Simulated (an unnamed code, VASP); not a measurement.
Mg8Zn6S6: results and run times by method

The system is an interface cell of composition Mg8Zn6S6. A relaxation of the atoms and part of the cell at the r²SCAN level (20 atoms, 7×7×2 k mesh) finished in 37 min in the unnamed code, on 8 threads of an AMD EPYC (Zen 3).

Cell: 20 atoms, edges of 5.442, 5.442 and 16.000 Å, angles of 90°. Single point with forces and stress, computed with VASP 6.6.1. Settings: plane waves to 520 eV with PAW (Mg, S, Zn); a 7×7×2 k mesh; no spin polarisation; PBE. Result: no gap, largest force 0.038 eV/Å.

Another structure of this composition, at the start: 20 atoms, edges of 5.388, 5.388 and 16.266 Å, angles of 90°. Relaxation of the atoms and part of the cell, computed with the unnamed code. Further output: populations. Settings: plane waves to 500 eV with PAW; a 7×7×2 k mesh; no spin polarisation. r²SCAN took 37 min on 8 threads of an AMD EPYC (Zen 3). Result: no gap.

The r²SCAN run was launched with:
    dft run input.yaml --threads 8 --pin off --max-ram 20480MiB --backend cpu --events-out ev --progress --plain --runs-dir out

Times are wall-clock times, each measured once on a shared host, where other jobs can slow it. The unnamed code was a development build of December 2026, and later builds may differ in speed. The results hold for the settings shown, and need not be converged.
